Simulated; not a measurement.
# How long does CCSD(T) take for C3H10Si2?

C3H10Si2 (SMILES C=C(C)[SiH2][SiH3]) has 15 atoms, and is taken here as neutral and with spin multiplicity 1. A run at the CCSD(T)/def2-TZVPP level (317 basis functions) needed 18 min, on 4 threads of an Arm Neoverse V2.

Neighbour distances include: Si–Si 2.34 Å, Si–C 1.87 Å, C–C 1.33 to 1.50 Å, Si–H 1.49 Å. Single points, computed with an electronic-structure code. Each run used 4 threads of an Arm Neoverse V2.

| Method | Basis | Energy (hartree) | Correlation energy (hartree) | HOMO–LUMO gap (eV) | Dipole (D) | Wall time | Notes |
| --- | --- | --- | --- | --- | --- | --- | --- |
| BLYP-D4 | def2-TZVPP (317 functions) | −699.29935 | – | 4.99 | – | 3.0 s |  |
| revPBE-D4 | def2-TZVPP (317 functions) | −699.23261 | – | 5.02 | – | 3.1 s |  |
| B97M-V | def2-TZVPP (317 functions) | −699.21240 | – | 5.42 | – | 14 s |  |
| r²SCAN-D4 | def2-TZVPP (317 functions) | −699.22557 | – | 5.39 | 0.86 | 7.0 s | also forces |
| HF | cc-pVTZ-DK (298 functions) | −698.57979 | – | – | – | 2.1 s |  |
| HSE06-D4 | def2-TZVPP (317 functions) | −698.94587 | – | 6.24 | – | 5.5 s |  |
| PBE0-D4 | def2-TZVPP (317 functions) | −698.96782 | – | 7.01 | – | 4.8 s |  |
| r²SCAN0-D4 | def2-TZVPP (317 functions) | −699.20914 | – | 7.25 | – | 7.5 s |  |
| B2PLYP | def2-TZVPP (317 functions) | −698.99248 | – | – | – | 9.0 s | 13 frozen orbitals |
| MP2 | def2-QZVPP (611 functions) | −698.16067 | −0.80622 | – | – | 43 s | 13 frozen orbitals |
| RPA@PBE | def2-TZVPP (317 functions) | −698.62858 | −1.36059 | – | – | 8.5 s | 13 frozen orbitals |
| CCSD(T) | def2-TZVPP (317 functions) | −698.19284 | −0.86168 | – | – | 18 min | 13 frozen orbitals |

With matching settings and hardware, B2PLYP/def2-TZVPP took about 3.1 times as long as BLYP-D4/def2-TZVPP, RPA@PBE/def2-TZVPP about 2.9 times and CCSD(T)/def2-TZVPP about 370 times. No ratio to BLYP-D4/def2-TZVPP is drawn for r²SCAN-D4/def2-TZVPP or MP2/def2-QZVPP, since the runs differ in settings.

The CCSD(T)/def2-TZVPP run was launched with `dft run in.yaml --threads 4 --pin off --events-out ev --progress --plain --max-ram 10444MiB`.

Each time is the wall time of a single run on a host shared with other jobs, which makes it rough. The program was a development build of December 2026, and later builds may differ in speed. Unless noted, its times include a search for a lower state from other starts. The results hold for the settings shown, and need not be converged.
